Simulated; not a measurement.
Timings for CHSSe: PBE, CCSD(T) and more

CHSSe has 4 atoms, and is taken here as neutral and with spin multiplicity 2. A run at the CCSD(T)/def2-TZVPP level (135 basis functions) needed 91 s, on 2 threads of an Arm Neoverse V1.

Neighbour distances: Se–S 2.24 Å, C–Se 1.89 Å, C–S 1.71 Å, C–H 1.08 Å. Single points, computed with an electronic-structure code. Settings: def2-TZVPP (135 functions); unrestricted. Hardware for each run: 2 threads of an Arm Neoverse V1.

Method     Energy (hartree)  Correlation energy (hartree)  Wall time  Notes
PBE-D4     −2837.82783       –                             4.3 s
r²SCAN-D4  −2838.33946       –                             11 s
B3LYP-D4   −2838.45285       –                             5.5 s
PBE0-D4    −2837.93221       –                             5.5 s
ωB97M-V    −2838.22247       –                             18 s
CCSD(T)    −2836.40020       −0.62943                      91 s       15 frozen orbitals

No ratio to PBE-D4 is drawn for the higher levels, because of different settings or searches for a lower state.

The CCSD(T) run was launched with:
    dft run in.yaml --threads 2 --pin off --events-out ev --progress --plain --max-ram 4352MiB

Times are wall-clock times, each measured once on a shared host, where other jobs can slow it. The program was a development build of December 2026, and later builds may differ in speed. Unless noted, its times include a search for a lower state from other starts. Results belong to these settings; their convergence is not shown here.
